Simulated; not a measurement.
MgSiHO3: results and run times by method

MgSiHO3 has 6 atoms, and is taken here with a charge of +1 and with spin multiplicity 1. A run at the CCSD(T)/def2-SVP level (83 basis functions) finished in 16 s, on 1 thread of an AMD EPYC (Zen 3). Every run below took under a minute.

Neighbour distances: Mg–Si 2.45 Å, Si–O 1.59 to 1.60 Å, Mg–O 1.95 Å, O–H 0.97 Å. Single points, run with an electronic-structure code. Each run used 1 thread of an AMD EPYC (Zen 3).

Method   Basis                       Energy (hartree)  Correlation energy (hartree)  HOMO–LUMO gap (eV)  Wall time  Notes
PBE0     def2-TZVPD (207 functions)  −715.41013        –                             5.30                30 s       also forces
MP2      def2-TZVPP (181 functions)  −714.76550        −0.99203                      –                   13 s       9 frozen orbitals
CCSD(T)  def2-SVP (83 functions)     −713.97268        −0.68334                      –                   16 s       9 frozen orbitals

No ratio to PBE0/def2-TZVPD is drawn for MP2/def2-TZVPP or CCSD(T)/def2-SVP, since the runs differ in settings.

Another geometry was used too. Neighbour distances: Mg–Si 2.46 Å, Si–O 1.56 to 1.59 Å, Mg–O 1.92 to 1.94 Å, O–H 0.97 Å. Single point, run with an electronic-structure code. Settings: def2-SVP (83 functions); no search from other starts. r²SCAN-D4 took 5.5 s on 1 thread of an AMD EPYC (Zen 3). Result: energy −715.24707 hartree.

The CCSD(T)/def2-SVP run was launched with:
    dft run input.yaml --threads 1 --pin off --max-ram 2610MiB --events-out events.jsonl --progress --plain --runs-dir runs

Times are wall-clock times, each measured once on a host shared with other jobs, which makes it rough. The program was a development build of December 2026, and later builds may differ in speed. Unless noted, its times include a search for a lower state from other starts. Results belong to these settings; their convergence is not shown here.
